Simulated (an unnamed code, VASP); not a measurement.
# Timings for Mg3TiB2O8: PBE and r²SCAN

The system is a periodic cell of composition Mg3TiB2O8. A run at the r²SCAN level (28 atoms, 7×3×3 k mesh) took 85 s in the unnamed code, on 1 thread of an Intel Xeon 6975P-C (Granite Rapids).

Cell: 28 atoms, space group Pmc2_1, edges of 3.129, 9.502 and 9.388 Å, angles of 90°, 9.97 Å³ per atom. Single points with forces, stress, populations and field gradients, computed with the unnamed code. Settings: a 7×3×3 k mesh; no spin polarisation. Each run used 1 thread of an Intel Xeon 6975P-C (Granite Rapids).

| Method | Basis | Gap (eV) | Pressure (GPa) | Largest force (eV/Å) | Wall time |
| --- | --- | --- | --- | --- | --- |
| PBE | PAW, 420 eV | 2.36 | −0.6 | 0.222 | 46 s |
| r²SCAN | PAW, 500 eV | 2.70 | −5.6 | 0.438 | 85 s |

No cost ratio is given, since the runs differ in settings.

The cell is the same as above. Single point with forces, stress and field gradients, run with VASP 6.6.1. Settings: plane waves to 580 eV with PAW (B, Mg, O, Ti_sv); a 7×3×3 k mesh; no spin polarisation. r²SCAN result: gap 2.70 eV, pressure −5.8 GPa, largest force 0.241 eV/Å.

The r²SCAN (unnamed code) run was launched with `dft run input.yaml --threads 1 --pin off --max-ram 2560MiB --backend cpu --events-out ev --progress --plain --runs-dir out`.

Times are wall-clock times, each measured once on a host shared with other jobs, which makes it rough. The times of the unnamed code are those of a development build of December 2026. Gaps are read on the k mesh, which can miss the band edges. The results hold for the settings shown, and need not be converged.
